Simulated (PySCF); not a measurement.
# C4H9O: results and run times by method

C4H9O (SMILES C=C[OH+]CC) has 14 atoms, and is taken here with a charge of +1 and with spin multiplicity 1. A run at the M06-2X/def2-TZVP level (209 basis functions) needed 14 s in PySCF, on 1 thread of an AMD EPYC 7R13 (Zen 3). Every run below took under a minute.

Neighbour distances: C–O 1.43 to 1.50 Å, C–C 1.32 to 1.50 Å, O–H 0.98 Å, C–H 1.09 to 1.10 Å. Single points, run with PySCF 2.14.0 (with in-house routines). Settings: def2-TZVP (209 functions); density fitting. Each run used 1 thread of an AMD EPYC 7R13 (Zen 3).

| Method | Energy (hartree) | HOMO–LUMO gap (eV) | Wall time |
| --- | --- | --- | --- |
| M06-2X | −232.71477 | 10.32 | 14 s |
| ωB97X-D3(BJ) | −232.92759 | 12.83 | 9.3 s |

No ratio is drawn from the two times, since the runs differ in settings.

Times are wall-clock times, each measured once on a host shared with other jobs, which makes it rough. The results hold for the settings shown, and need not be converged.
